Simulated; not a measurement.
# What PBE and CCSD(T) cost for C4H10O2

C4H10O2 (SMILES CC(O)C(C)O) has 16 atoms, and is taken here as neutral and with spin multiplicity 1. A run at the CCSD(T)/def2-SVP level (134 basis functions) finished in 26 s, on 2 threads of an Intel Xeon Platinum 8488C (Sapphire Rapids). Every run below took under a minute.

Neighbour distances at the start: C–O 1.41 to 1.44 Å, C–C 1.52 to 1.54 Å, O–H 0.98 Å, C–H 1.11 to 1.13 Å. Geometry optimisations, run with an electronic-structure code.
- PBE-D4 (def2-SVP, 134 functions): 6.5 s on 4 threads of an Intel Xeon Platinum 8488C (Sapphire Rapids); energy −308.28934 hartree, dipole 2.35 D
- HF (6-31G*, 110 functions): 12 s on 4 threads of an Intel Xeon Platinum 8488C (Sapphire Rapids); energy −307.00357 hartree, dipole 2.66 D
- PBE0-D4 (def2-TZVP, 246 functions): 43 s on 4 threads of an Arm Neoverse V2; energy −308.67029 hartree, dipole 2.49 D

No ratio to PBE-D4/def2-SVP is drawn for PBE0-D4/def2-TZVP, since the runs differ in hardware and settings.

Another geometry was used too. Neighbour distances: C–O 1.41 to 1.43 Å, C–C 1.52 to 1.54 Å, O–H 0.97 Å, C–H 1.10 to 1.11 Å. Single points, computed with an electronic-structure code. Hardware for each run: 2 threads of an Intel Xeon Platinum 8488C (Sapphire Rapids).
- MP2 (def2-TZVPP, 326 functions; 6 frozen orbitals): 10 s; energy −308.32565 hartree, correlation energy −1.18537 hartree
- CCSD(T) (def2-SVP, 134 functions; 6 frozen orbitals): 26 s; energy −307.82368 hartree, correlation energy −1.04013 hartree

No cost ratio is given, since the runs differ in settings.

The CCSD(T)/def2-SVP run was launched with `dft run input.yaml --threads 2 --pin off --max-ram 5220MiB --events-out events.jsonl --progress --plain --runs-dir runs`.

Times are wall-clock times, each measured once on a shared host, where other jobs can slow it. The program was a development build of December 2026, and later builds may differ in speed. Unless noted, its times include a search for a lower state from other starts. The results hold for the settings shown, and need not be converged.
